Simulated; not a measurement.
# The cost of calculations on C4H6F2O2

C4H6F2O2 (SMILES FC1(F)COCCO1) has 14 atoms, and is taken here as neutral and with spin multiplicity 1. A run at the r²SCAN-D4/def2-SVP level (142 basis functions) finished in 1.7 s, on 4 threads of an Arm Neoverse V2.

Neighbour distances: C–F 1.35 to 1.37 Å, C–O 1.36 to 1.43 Å, C–C 1.53 Å, C–H 1.09 to 1.10 Å. Single points, run with an electronic-structure code. Each run used 4 threads of an Arm Neoverse V2.

| Method | Basis | Energy (hartree) | Wall time | Notes |
| --- | --- | --- | --- | --- |
| r²SCAN-D4 | def2-SVP (142 functions) | −505.53063 | 1.7 s | no search from other starts |
| HF | STO-3G (46 functions) | −496.90580 | 0.18 s |  |

No cost ratio is given, since the runs differ in settings.

The r²SCAN-D4/def2-SVP run was launched with `dft run input.yaml --threads 4 --pin off --max-ram 7830MiB --events-out events.jsonl --progress --plain --runs-dir runs`.

Each time is the wall time of a single run on a shared host, where other jobs can slow it. The program was a development build of December 2026, and later builds may differ in speed. Unless noted, its times include a search for a lower state from other starts. Results belong to these settings; their convergence is not shown here.
